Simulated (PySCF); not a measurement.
# How long does B3LYP take for C2H4N2Si2?

C2H4N2Si2 (SMILES N#C[SiH2][SiH2]C#N) has 10 atoms, and is taken here as neutral and with spin multiplicity 1. An NMR calculation at the B3LYP/pcSseg-2 level (286 basis functions) finished in 37 s in PySCF, on 1 thread of an Arm Neoverse V1.

Neighbour distances: Si–Si 2.35 Å, Si–C 1.85 Å, C–N 1.16 Å, Si–H 1.49 Å. NMR calculations, computed with PySCF 2.14.0 (with in-house routines). Settings: pcSseg-2 (286 functions); density fitting. Hardware for each run: 1 thread of an Arm Neoverse V1.

| Method | Mean C shielding (ppm) | Mean H shielding (ppm) | HOMO–LUMO gap (eV) | Wall time |
| --- | --- | --- | --- | --- |
| OPBE | 68.0 | 26.83 | 5.80 | 52 s |
| PBE | 60.6 | 26.76 | 5.74 | 53 s |
| B3LYP | 57.1 | 27.13 | 7.43 | 37 s |
| PBE0 | 60.1 | 26.92 | 7.82 | 38 s |
| mPW1PW91 | 59.6 | 26.99 | 7.84 | 36 s |

With matching settings and hardware, PBE0 took about 0.72 times as long as PBE. A ratio under one can come from fewer iterations or a quieter host.

Each time is the wall time of a single run on a host shared with other jobs, which makes it rough. The results hold for the settings shown, and need not be converged.
